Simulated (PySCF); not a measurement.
# C6H14N2Si2: results and run times by method

C6H14N2Si2 (SMILES N#C[SiH2]N[SiH2]C1CCCC1) has 24 atoms, and is taken here as neutral and with spin multiplicity 1. An NMR calculation at the PBE0/pcSseg-1 level (254 basis functions) took 2.1 min in PySCF, on 1 thread of an Arm Neoverse N1. Every run below took under five minutes.

Neighbour distances include: Si–N 1.72 to 1.76 Å, Si–C 1.87 to 1.89 Å, C–N 1.16 Å, C–C 1.53 to 1.55 Å. NMR calculations, computed with PySCF 2.14.0 (with in-house routines). Settings: pcSseg-1 (254 functions); density fitting. Hardware for each run: 1 thread of an Arm Neoverse N1.

| Method | Mean C shielding (ppm) | Mean H shielding (ppm) | HOMO–LUMO gap (eV) | Wall time | Notes |
| --- | --- | --- | --- | --- | --- |
| PBE0 | 139.9 | 28.74 | 6.81 | 2.1 min | continuum solvent, water |
| ωB97X-D | 140.9 | 28.99 | 10.69 | 2.5 min |  |

No cost ratio is given, since the runs differ in settings.

Each time is the wall time of a single run on a host shared with other jobs, which makes it rough. The results hold for the settings shown, and need not be converged.
